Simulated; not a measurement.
# What r²SCAN and CCSD(T) cost for C3H5FOS

C3H5FOS (SMILES CSC(F)C=O) has 11 atoms, and is taken here as neutral and with spin multiplicity 1. A run at the CCSD(T)/def2-SVP level (113 basis functions) finished in 17 s, on 2 threads of an Arm Neoverse V1. Every run below took under a minute.

Neighbour distances include: C–S 1.81 to 1.82 Å, C–F 1.38 Å, C–O 1.20 Å, C–C 1.52 Å. Single points, run with an electronic-structure code. Hardware for each run: 2 threads of an Arm Neoverse V1.

| Method | Basis | Energy (hartree) | Correlation energy (hartree) | Wall time | Notes |
| --- | --- | --- | --- | --- | --- |
| MP2 | def2-TZVPP (267 functions) | −689.60076 | −1.14969 | 8.4 s | 10 frozen orbitals |
| CCSD(T) | def2-SVP (113 functions) | −688.94047 | −0.98008 | 17 s | 10 frozen orbitals |

No cost ratio is given, since the runs differ in settings.

Another geometry was used too. Neighbour distances include: C–S 1.82 to 1.83 Å, C–F 1.37 Å, C–O 1.19 Å, C–C 1.51 Å. Single point, run with an electronic-structure code. Settings: def2-SVP (113 functions); no search from other starts. r²SCAN-D4 took 2.2 s on 2 threads of an Arm Neoverse V1. Result: energy −690.03215 hartree.

The CCSD(T)/def2-SVP run was launched with `dft run input.yaml --threads 2 --pin off --max-ram 4350MiB --events-out events.jsonl --progress --plain --runs-dir runs`.

Times are wall-clock times, each measured once on a shared host, where other jobs can slow it. The program was a development build of December 2026, and later builds may differ in speed. Unless noted, its times include a search for a lower state from other starts. Results belong to these settings; their convergence is not shown here.
